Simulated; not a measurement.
# How long does PBE0 take for SiH4OF2?

SiH4OF2 has 8 atoms, and is taken here as neutral and with spin multiplicity 1. A geometry optimisation at the PBE0-D4/def2-SVP level (80 basis functions) finished in 57 s, on 1 thread of an Arm Neoverse V2. Every run below took under a minute.

Neighbour distances at the start include: Si–F 1.62 Å, Si–O 1.65 Å, Si–H 1.47 Å, F–H 0.92 Å. No bond of normal length joins SiH3OF and HF, which come within 1.86 Å. Geometry optimisation, run with an electronic-structure code. Settings: def2-SVP (80 functions). PBE0-D4 took 57 s on 1 thread of an Arm Neoverse V2. Result: energy −566.20403 hartree, dipole 2.09 D.

Neighbour distances at the start include: Si–F 1.61 Å, Si–O 1.67 Å, Si–H 1.47 to 1.49 Å, F–H 0.93 Å. No bond of normal length joins SiH3OF and HF, which come within 2.20 Å. Geometry optimisation, run with an electronic-structure code. Settings: 6-31G* (72 functions). B3LYP took 27 s on 1 thread of an Arm Neoverse V1. Result: energy −566.88942 hartree, dipole 3.83 D.

The PBE0-D4/def2-SVP run was launched with `dft run input.yaml --threads 1 --pin off --max-ram 2048MiB --backend cpu --events-out ev --progress --plain --runs-dir out`.

Each time is the wall time of a single run on a shared host, where other jobs can slow it. The program was a development build of December 2026, and later builds may differ in speed. Unless noted, its times include a search for a lower state from other starts. The results hold for the settings shown, and need not be converged.
